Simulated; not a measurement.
# Timings for BSbH4O2: LDA, CCSD(T) and more

BSbH4O2 (SMILES O[B](O)[SbH2]) has 8 atoms, and is taken here as neutral and with spin multiplicity 1. A run at the CCSD(T)/def2-TZVPP level (199 basis functions) needed 2.6 min, on 2 threads of an Arm Neoverse V1.

Neighbour distances: B–Sb 2.26 Å, B–O 1.36 Å, Sb–H 1.71 Å, O–H 0.96 Å. Single points, computed with an electronic-structure code. Settings: core potential. Each run used 2 threads of an Arm Neoverse V1.

| Method | Basis | Energy (hartree) | Correlation energy (hartree) | HOMO–LUMO gap (eV) | Dipole (D) | Wall time | Notes |
| --- | --- | --- | --- | --- | --- | --- | --- |
| LDA | def2-TZVPP (199 functions) | −416.38614 | – | 4.95 | – | 1.5 s |  |
| revPBE-D4 | def2-TZVPP (199 functions) | −418.12777 | – | 5.00 | – | 2.5 s |  |
| B97M-V | def2-TZVPP (199 functions) | −418.08691 | – | 5.40 | – | 11 s |  |
| r²SCAN-D4 | def2-TZVPP (199 functions) | −418.12799 | – | 5.57 | 3.47 | 6.0 s | also forces |
| HSE06-D4 | def2-TZVPP (199 functions) | −417.92677 | – | 6.05 | – | 3.7 s |  |
| LC-ωPBE | def2-TZVPP (199 functions) | −418.04634 | – | 11.28 | – | 3.2 s |  |
| PBE0-D4 | def2-TZVPP (199 functions) | −417.93742 | – | 6.80 | – | 3.4 s |  |
| PBE-QIDH | def2-TZVPP (199 functions) | −417.70934 | – | – | – | 7.0 s | 7 frozen orbitals |
| MP2 | def2-QZVPP (373 functions) | −417.39695 | −1.21856 | – | – | 21 s | 7 frozen orbitals |
| RPA@PBE | def2-TZVPP (199 functions) | −417.51959 | −1.40347 | – | – | 8.5 s | 7 frozen orbitals |
| CCSD(T) | def2-TZVPP (199 functions) | −417.14442 | −0.97630 | – | – | 2.6 min | 7 frozen orbitals |

At the same numerical settings on the same kind of machine, PBE-QIDH/def2-TZVPP took about 4.7 times as long as LDA/def2-TZVPP, RPA@PBE/def2-TZVPP about 5.7 times and CCSD(T)/def2-TZVPP about 110 times. No ratio to LDA/def2-TZVPP is drawn for r²SCAN-D4/def2-TZVPP or MP2/def2-QZVPP, since the runs differ in settings.

The CCSD(T)/def2-TZVPP run was launched with `dft run in.yaml --threads 2 --pin off --events-out ev --progress --plain --max-ram 4352MiB`.

Times are wall-clock times, each measured once on a shared host, where other jobs can slow it. The program was a development build of December 2026, and later builds may differ in speed. Unless noted, its times include a search for a lower state from other starts. Results belong to these settings; their convergence is not shown here.
